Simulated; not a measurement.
# Timings for C12H26O: PBE, PBE0 and more

C12H26O (SMILES CCCCCCCCCCCCO) has 39 atoms, and is taken here as neutral and with spin multiplicity 3, which need not be its ground state. A run at the PBE0-D4/def2-SVP level (312 basis functions) took 19 s, on 6 threads of an Intel Xeon 6975P-C (Granite Rapids). Every run below took under a minute.

Neighbour distances: C–O 1.42 Å, C–C 1.52 to 1.54 Å, O–H 0.97 Å, C–H 1.11 to 1.12 Å. Single points, computed with an electronic-structure code. Settings: unrestricted; no search from other starts. Each run used 6 threads of an Intel Xeon 6975P-C (Granite Rapids).

| Method | Basis | Energy (hartree) | Wall time | Notes |
| --- | --- | --- | --- | --- |
| PBE-D4 | def2-SVP (312 functions) | −546.78689 | 13 s | started from an earlier run |
| PBE0-D4 | def2-SVP (312 functions) | −546.87823 | 19 s |  |
| r²SCAN0-D3(BJ) | STO-3G (91 functions) | −540.87020 | 11 s |  |

No ratio to PBE-D4/def2-SVP is drawn for PBE0-D4/def2-SVP or r²SCAN0-D3(BJ)/STO-3G, since the runs differ in settings.

The PBE0-D4/def2-SVP run was launched with `dft run in.yaml --threads 6 --pin off --events-out ev --progress --plain --max-ram 7833MiB`.

Times are wall-clock times, each measured once on a host shared with other jobs, which makes it rough. The times of the program are those of a development build of December 2026. The results hold for the settings shown, and need not be converged.
